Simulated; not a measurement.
# CHClMgTe: results and run times by method

CHClMgTe (SMILES C#[Te][Mg][Cl]) has 5 atoms, and is taken here as neutral and with spin multiplicity 1. A run at the r²SCAN-D4/def2-SVP level (81 basis functions) took 1.4 s, on 2 threads of an Intel Xeon at 2.7 GHz. Every run below took under ten seconds.

Neighbour distances: Mg–Te 2.64 Å, C–Te 1.97 Å, Mg–Cl 2.16 Å, C–H 1.10 Å. Single points, computed with an electronic-structure code. Each one ran with 2 threads of an Intel Xeon at 2.7 GHz.
- r²SCAN-D4 (def2-SVP, 81 functions; no search from other starts; core potential): 1.4 s; energy −966.75133 hartree
- HF (STO-3G, 51 functions): 0.53 s; energy −7236.81786 hartree

No cost ratio is given, since the runs differ in settings.

The r²SCAN-D4/def2-SVP run was launched with `dft run input.yaml --threads 2 --pin off --max-ram 4350MiB --events-out events.jsonl --progress --plain --runs-dir runs`.

Each time is the wall time of a single run on a shared host, where other jobs can slow it. The program was a development build of December 2026, and later builds may differ in speed. Unless noted, its times include a search for a lower state from other starts. Results belong to these settings; their convergence is not shown here.
